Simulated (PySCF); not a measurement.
# CH7NSSi2 at 5 levels of theory: results, times and hardware

CH7NSSi2 (SMILES C=N[SiH2]S[SiH3]) has 12 atoms, and is taken here as neutral and with spin multiplicity 1. An NMR calculation at the B3LYP/pcSseg-2 level (299 basis functions) finished in 44 s in PySCF, on 1 thread of an Arm Neoverse V1.

Neighbour distances include: Si–S 2.14 to 2.16 Å, Si–N 1.75 Å, C–N 1.26 Å, Si–H 1.49 to 1.50 Å. NMR calculations, run with PySCF 2.14.0 (with in-house routines). Settings: pcSseg-2 (299 functions); density fitting. Each run used 1 thread of an Arm Neoverse V1.
- BP86: 53 s; mean C shielding 3.0 ppm, mean H shielding 25.01 ppm, HOMO–LUMO gap 3.67 eV
- PBE: 55 s; mean C shielding 2.4 ppm, mean H shielding 24.93 ppm, HOMO–LUMO gap 3.64 eV
- B3LYP: 44 s; mean C shielding 2.8 ppm, mean H shielding 25.37 ppm, HOMO–LUMO gap 5.57 eV
- B97-2: 46 s; mean C shielding 9.0 ppm, mean H shielding 25.37 ppm, HOMO–LUMO gap 5.75 eV
- PBE0: 43 s; mean C shielding 5.3 ppm, mean H shielding 25.17 ppm, HOMO–LUMO gap 6.04 eV

At the same numerical settings on the same kind of machine, B97-2 took about 0.84 times as long as PBE. A ratio under one can come from fewer iterations or a quieter host. No ratio to PBE is drawn for B3LYP or PBE0, because of possibly different loads on the hosts.

Each time is the wall time of a single run on a host shared with other jobs, which makes it rough. The results hold for the settings shown, and need not be converged.
